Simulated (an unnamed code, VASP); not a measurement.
# Be2TaN3: PBEsol and r²SCAN

The system is a crystal of composition Be2TaN3. A relaxation of cell and atoms at the r²SCAN+rVV10 level (6 atoms, 10×10×10 k mesh) took 1.9 min in the unnamed code, on 2 threads of an Arm Neoverse V1.

Starting cell: 6 atoms, space group Immm, edges of 4.878 Å, angles of 145.5°, 130.2° and 62°, 8.28 Å³ per atom. Relaxation of cell and atoms, computed with the unnamed code. Settings: plane waves to 500 eV with PAW; a 10×10×10 k mesh; no spin polarisation. r²SCAN+rVV10 took 1.9 min on 2 threads of an Arm Neoverse V1. Result: relaxed volume 8.33 Å³/atom, gap 0.38 eV.

The cell is the same as at the start above. Single point with forces, stress and fields on a grid, run with VASP 6.6.1. Settings: plane waves to 600 eV with PAW (Be, N, Ta_pv); an 8×8×8 k mesh; no spin polarisation; PBEsol. Result: no gap, pressure 0.7 GPa, largest force 0.054 eV/Å.

The r²SCAN+rVV10 run was launched with `dft run input.yaml --threads 2 --pin off --max-ram 2211MiB --backend cpu --events-out ev --progress --plain --runs-dir out`.

Each time is the wall time of a single run on a shared host, where other jobs can slow it. The times of the unnamed code are those of a development build of December 2026. Gaps are read on the k mesh, which can miss the band edges. Results belong to these settings; their convergence is not shown here.
